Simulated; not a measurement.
# CHPSe: results and run times by method

CHPSe (SMILES C1=P[Se]1) has 4 atoms, and is taken here as neutral and with spin multiplicity 1. A run at the CCSD(T)/def2-TZVPP level (135 basis functions) needed 22 s, on 1 thread of an Intel Xeon Platinum 8175M (Skylake).

Neighbour distances: P–Se 2.36 Å, C–Se 1.90 Å, C–P 1.65 Å, C–H 1.07 Å. Single points, computed with an electronic-structure code. Hardware for each run: 1 thread of an Intel Xeon Platinum 8175M (Skylake).

| Method | Basis | Energy (hartree) | Wall time | Notes |
| --- | --- | --- | --- | --- |
| r²SCAN-D4 | def2-SVP (69 functions) | −2781.07000 | 1.8 s | no search from other starts |
| HF | STO-3G (33 functions) | −2748.36450 | 0.36 s |  |

No ratio is drawn from the two times, since the runs differ in settings.

Another geometry was used too. Neighbour distances: P–Se 2.45 Å, C–Se 1.89 Å, C–P 1.65 Å, C–H 1.09 Å. Single point, run with an electronic-structure code. Settings: def2-TZVPP (135 functions). CCSD(T) (15 frozen orbitals) took 22 s on 1 thread of an Intel Xeon Platinum 8175M (Skylake). Result: energy −2779.60454 hartree, correlation energy −0.61974 hartree.

The CCSD(T)/def2-TZVPP run was launched with `dft run input.yaml --threads 1 --pin off --max-ram 2610MiB --events-out events.jsonl --progress --plain --runs-dir runs`.

Each time is the wall time of a single run on a host shared with other jobs, which makes it rough. The program was a development build of December 2026, and later builds may differ in speed. Unless noted, its times include a search for a lower state from other starts. Results belong to these settings; their convergence is not shown here.
